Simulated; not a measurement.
# What HF and r²SCAN cost for CH6NSi

CH6NSi (SMILES C=[Si-2].N.[H+]) has 9 atoms, and is taken here with a charge of −1 and with spin multiplicity 1. A run at the r²SCAN-D4/def2-SVPD level (112 basis functions) finished in 1.3 s, on 2 threads of an Arm Neoverse V2. Every run below took under ten seconds.

Neighbour distances: Si–C 1.77 Å, N–H 1.02 Å, C–H 1.09 Å. No bond of normal length joins CH2Si, NH3 and H, which come within 1.87 Å. Single points, computed with an electronic-structure code. Hardware for each run: 2 threads of an Arm Neoverse V2.

| Method | Basis | Energy (hartree) | Wall time | Notes |
| --- | --- | --- | --- | --- |
| r²SCAN-D4 | def2-SVPD (112 functions) | −385.64167 | 1.3 s | no search from other starts |
| HF | STO-3G (25 functions) | −379.82228 | 0.06 s |  |

No ratio is drawn from the two times, since the runs differ in settings.

The r²SCAN-D4/def2-SVPD run was launched with `dft run input.yaml --threads 2 --pin off --max-ram 4350MiB --events-out events.jsonl --progress --plain --runs-dir runs`.

Times are wall-clock times, each measured once on a host shared with other jobs, which makes it rough. The program was a development build of December 2026, and later builds may differ in speed. Unless noted, its times include a search for a lower state from other starts. Results belong to these settings; their convergence is not shown here.
